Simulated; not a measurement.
# What PBE and CCSD(T) cost for LiSnH2OCl

LiSnH2OCl has 6 atoms, and is taken here as neutral and with spin multiplicity 1. A run at the CCSD(T)/def2-TZVPP level (170 basis functions) took 69 s, on 2 threads of an Arm Neoverse V1. Every run below took under five minutes.

Neighbour distances include: Sn–Cl 2.61 Å, Sn–O 1.88 Å, Li–Sn 2.82 Å, Li–Cl 2.30 Å. No bond of normal length joins LiSnOCl and H2, which come within 2.12 Å. Single points, run with an electronic-structure code. Settings: def2-TZVPP (170 functions); core potential. Each one ran with 2 threads of an Arm Neoverse V1.

| Method | Energy (hartree) | Correlation energy (hartree) | HOMO–LUMO gap (eV) | Wall time | Notes |
| --- | --- | --- | --- | --- | --- |
| PBE-D4 | −758.33369 | – | – | 2.2 s |  |
| r²SCAN-D4 | −758.63014 | – | – | 4.8 s |  |
| B3LYP-D4 | −758.73150 | – | – | 2.7 s |  |
| PBE0-D4 | −758.37151 | – | 5.21 | 2.9 s |  |
| ωB97M-V | −758.51402 | – | – | 10 s |  |
| CCSD(T) | −757.34246 | −0.86019 | – | 69 s | 10 frozen orbitals |

At the same numerical settings on the same kind of machine, r²SCAN-D4 took about 2.2 times as long as PBE-D4, ωB97M-V about 4.6 times and CCSD(T) about 32 times.

The CCSD(T) run was launched with `dft run in.yaml --threads 2 --pin off --events-out ev --progress --plain --max-ram 4352MiB`.

Each time is the wall time of a single run on a shared host, where other jobs can slow it. The times of the program are those of a development build of December 2026. Unless noted, its times include a search for a lower state from other starts. The results hold for the settings shown, and need not be converged.
